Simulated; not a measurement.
# C2H5AlB: results and run times by method

C2H5AlB has 9 atoms, and is taken here with a charge of +1 and with spin multiplicity 1. A run at the CCSD(T)/def2-TZVP level (160 basis functions) needed 24 s, on 2 threads of an Intel Xeon at 2.5 GHz (Skylake/Cascade Lake). Every run below took under a minute.

Neighbour distances: Al–C 1.83 Å, B–C 1.41 to 1.51 Å, Al–H 1.55 Å, C–H 1.10 to 1.11 Å. Single points, run with an electronic-structure code. Each run used 2 threads of an Intel Xeon at 2.5 GHz (Skylake/Cascade Lake).
- PBE0 (def2-TZVPD, 199 functions; also forces): 7.8 s; energy −345.98577 hartree, HOMO–LUMO gap 5.38 eV
- CCSD(T) (def2-TZVP, 160 functions; 8 frozen orbitals): 24 s; energy −345.53762 hartree, correlation energy −0.52036 hartree

No ratio is drawn from the two times, since the runs differ in settings.

Another geometry was used too. Neighbour distances: Al–C 1.90 Å, B–C 1.41 to 1.51 Å, Al–H 1.55 Å, C–H 1.09 Å. Single point, run with an electronic-structure code. Settings: def2-SVP (85 functions); no search from other starts. r²SCAN-D4 took 2.4 s on 2 threads of an Intel Xeon at 2.5 GHz (Skylake/Cascade Lake). Result: energy −345.94110 hartree.

The CCSD(T)/def2-TZVP run was launched with `dft run input.yaml --threads 2 --pin off --max-ram 4350MiB --events-out events.jsonl --progress --plain --runs-dir runs`.

Each time is the wall time of a single run on a shared host, where other jobs can slow it. The times of the program are those of a development build of December 2026. Unless noted, its times include a search for a lower state from other starts. The results hold for the settings shown, and need not be converged.
